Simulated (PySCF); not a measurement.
# Timings for C11H18N2O: PBE, B3LYP and more

C11H18N2O (SMILES CCC(C)c1cnc(C(C)C)c(=O)[nH]1) has 32 atoms, and is taken here as neutral and with spin multiplicity 1. An NMR calculation at the B3LYP/pcSseg-1 level (328 basis functions) finished in 7.1 min in PySCF, on 1 thread of an Intel Xeon Platinum 8259CL (Cascade Lake). Every run below took under ten minutes.

Neighbour distances include: C–O 1.22 Å, C–N 1.29 to 1.39 Å, C–C 1.36 to 1.54 Å, N–H 1.01 Å. NMR calculations, run with PySCF 2.14.0 (with in-house routines). Settings: pcSseg-1 (328 functions); density fitting. Hardware for each run: 1 thread of an Intel Xeon Platinum 8259CL (Cascade Lake).

| Method | Mean C shielding (ppm) | Mean H shielding (ppm) | HOMO–LUMO gap (eV) | Wall time |
| --- | --- | --- | --- | --- |
| PBE | 110.8 | 29.56 | 3.11 | 8.7 min |
| B3LYP | 109.0 | 29.75 | 4.61 | 7.1 min |
| PBE0 | 115.2 | 29.64 | 4.98 | 5.5 min |

No ratio to PBE is drawn for B3LYP or PBE0, because of possibly different loads on the hosts. A busy host probably lengthened the runs of PBE, B3LYP and PBE0.

Each time is the wall time of a single run on a host shared with other jobs, which makes it rough. The results hold for the settings shown, and need not be converged.
